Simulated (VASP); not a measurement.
# What PBE and r²SCAN cost for Sn3O

The system is a crystal of composition Sn3O. A relaxation of cell and atoms at the r²SCAN-D4 level (4 atoms, 7×7×7 k mesh) needed 18 min in VASP, with 1 MPI rank on an AMD EPYC (Zen 5).

Starting cell: 4 atoms, space group Pm-3m, edges of 3.600 Å, angles of 90°, 11.66 Å³ per atom. Relaxations of cell and atoms, computed with VASP 6.6.1. Settings: no spin polarisation.
- LDA (plane waves to 600 eV with PAW (O, Sn_d); 11×11×11 mesh): 5.5 min with 1 MPI rank on an Intel Xeon; relaxed volume 20.21 Å³/atom, no gap
- PBE-D3(BJ) (plane waves to 600 eV with PAW (O, Sn_d); 6×6×6 mesh): 3.7 min with 1 MPI rank on an Intel Xeon Platinum 8481C (Sapphire Rapids); relaxed volume 21.08 Å³/atom, no gap
- r²SCAN-D4 (plane waves to 660 eV with PAW (O, Sn_d); 7×7×7 mesh): 18 min with 1 MPI rank on an AMD EPYC (Zen 5); relaxed volume 21.22 Å³/atom, no gap

No ratio to PBE-D3(BJ) is drawn for r²SCAN-D4, since the runs differ in hardware and settings. The time of r²SCAN-D4 includes a first relaxation with PBE, which took 4.7 min.

Each step of the r²SCAN-D4 run was launched with `mpirun -np 1 vasp_std > vasp.out`.

Each time is the wall time of a single run on a host shared with other jobs, which makes it rough. Results belong to these settings; their convergence is not shown here.
